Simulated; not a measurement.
# Timings for AlGeSiPH2: r²SCAN, CCSD(T) and more

AlGeSiPH2 has 6 atoms, and is taken here as neutral and with spin multiplicity 1. A run at the CCSD(T)/def2-SVP level (96 basis functions) finished in 18 s, on 1 thread of an Intel Xeon at 2.5 GHz (Skylake/Cascade Lake).

Neighbour distances include: Ge–P 2.24 Å, Ge–Si 2.57 Å, Al–Ge 2.60 Å, Si–P 2.15 Å. Single points, computed with an electronic-structure code. Hardware for each run: 1 thread of an Intel Xeon at 2.5 GHz (Skylake/Cascade Lake).

| Method | Basis | Energy (hartree) | Correlation energy (hartree) | HOMO–LUMO gap (eV) | Dipole (D) | Wall time | Notes |
| --- | --- | --- | --- | --- | --- | --- | --- |
| PBE0 | def2-TZVPD (201 functions) | −2950.88740 | – | 4.02 | 0.26 | 36 s | also forces |
| MP2 | def2-TZVPP (202 functions) | −2948.70677 | −0.57730 | – | – | 29 s | 24 frozen orbitals |
| CCSD(T) | def2-SVP (96 functions) | −2948.10169 | −0.54039 | – | – | 18 s | 24 frozen orbitals |

No ratio to PBE0/def2-TZVPD is drawn for MP2/def2-TZVPP or CCSD(T)/def2-SVP, since the runs differ in settings.

Another geometry was used too. Neighbour distances include: Ge–P 2.23 Å, Ge–Si 2.70 Å, Al–Ge 2.64 Å, Si–P 2.18 Å. Single point, computed with an electronic-structure code. Settings: def2-SVP (96 functions); no search from other starts. r²SCAN-D4 took 6.6 s on 1 thread of an Intel Xeon at 2.5 GHz (Skylake/Cascade Lake). Result: energy −2950.84680 hartree, HOMO–LUMO gap 2.42 eV.

The CCSD(T)/def2-SVP run was launched with `dft run input.yaml --threads 1 --pin off --max-ram 2610MiB --events-out events.jsonl --progress --plain --runs-dir runs`.

Each time is the wall time of a single run on a shared host, where other jobs can slow it. The program was a development build of December 2026, and later builds may differ in speed. Unless noted, its times include a search for a lower state from other starts. The results hold for the settings shown, and need not be converged.
